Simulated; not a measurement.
# The cost of calculations on C2H4Zn

C2H4Zn has 7 atoms, and is taken here as neutral and with spin multiplicity 1. A run at the r²SCAN-D4/def2-SVP level (79 basis functions) finished in 4.2 s, on 2 threads of an AMD EPYC (Zen 3).

Neighbour distances: C–C 1.44 Å, Zn–H 1.84 Å, C–H 1.09 to 1.17 Å. Single points, computed with an electronic-structure code. Each one ran with 2 threads of an AMD EPYC (Zen 3).
- r²SCAN-D4 (def2-SVP, 79 functions; no search from other starts): 4.2 s; energy −1857.44232 hartree
- HF (STO-3G, 32 functions): 9.0 s; energy −1834.11351 hartree

No ratio is drawn from the two times, since the runs differ in settings.

The r²SCAN-D4/def2-SVP run was launched with `dft run input.yaml --threads 2 --pin off --max-ram 4350MiB --events-out events.jsonl --progress --plain --runs-dir runs`.

Times are wall-clock times, each measured once on a shared host, where other jobs can slow it. The times of the program are those of a development build of December 2026. Unless noted, its times include a search for a lower state from other starts. The results hold for the settings shown, and need not be converged.
